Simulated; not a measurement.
CH3AuSSi: results and run times by method

CH3AuSSi (SMILES C[Si](=S)[Au]) has 7 atoms, and is taken here as neutral and with spin multiplicity 1. A run at the CCSD(T)/def2-TZVP level (163 basis functions) took 78 s, on 2 threads of an Arm Neoverse V1. Every run below took under five minutes.

Neighbour distances: Au–Si 2.29 Å, Si–S 1.96 Å, Si–C 1.87 Å, C–H 1.10 Å. Single points, computed with an electronic-structure code. Settings: core potential. Each run used 2 threads of an Arm Neoverse V1.

Method   Basis                       Energy (hartree)  Correlation energy (hartree)  HOMO–LUMO gap (eV)  Dipole (D)  Wall time  Notes
PBE0     def2-TZVPD (196 functions)  −863.11950        –                             4.13                4.00        7.5 s      also forces
CCSD(T)  def2-TZVP (163 functions)   −861.87575        −0.92138                      –                   –           78 s       11 frozen orbitals

No ratio is drawn from the two times, since the runs differ in settings.

The CCSD(T)/def2-TZVP run was launched with:
    dft run input.yaml --threads 2 --pin off --max-ram 4350MiB --events-out events.jsonl --progress --plain --runs-dir runs

Each time is the wall time of a single run on a host shared with other jobs, which makes it rough. The program was a development build of December 2026, and later builds may differ in speed. Unless noted, its times include a search for a lower state from other starts. The results hold for the settings shown, and need not be converged.
